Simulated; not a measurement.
# Timings for Mg3Cd5Te8: PBEsol and HSE06

The system is a periodic cell of composition Mg3Cd5Te8. A run at the HSE06 level (64 atoms, 1×1×1 k mesh) finished in 50 s, on one NVIDIA GB200 GPU and 8 threads of an Arm Neoverse V2. Every run below took under a minute.

Cell: 64 atoms, space group P1, edges of 12.938 Å, angles of 90°, 33.84 Å³ per atom. Single point with forces, populations and analysis of states, run with an electronic-structure code. Settings: plane waves to 420 eV with PAW; a 1×1×1 k mesh; no spin polarisation. HSE06 took 50 s on one NVIDIA GB200 GPU and 8 threads of an Arm Neoverse V2. Result: gap 2.21 eV, largest force 0.145 eV/Å.

Starting cell: 64 atoms, space group P1, edges of 12.940 Å, angles of 90°, 33.86 Å³ per atom. Relaxation of the atoms and part of the cell, run with an electronic-structure code. Further output: populations. Settings: plane waves to 420 eV with PAW; a 1×1×1 shifted k mesh; no spin polarisation; symmetry off. PBEsol took 5.7 s on one NVIDIA GB200 GPU and 8 threads of an Arm Neoverse V2. Result: relaxed volume 33.84 Å³/atom, gap 2.08 eV.

The HSE06 run was launched with `dft run in.yaml --threads 8 --pin off --max-ram 118750MiB --runs-dir r --events-out ev --progress --plain --backend cuda --devices 0, --max-vram 170GiB`.

Times are wall-clock times, each measured once on a host shared with other jobs, which makes it rough. Other jobs may have used the GPU too. The program was a development build of December 2026, and later builds may differ in speed. Gaps are read on the k mesh, which can miss the band edges. Results belong to these settings; their convergence is not shown here.
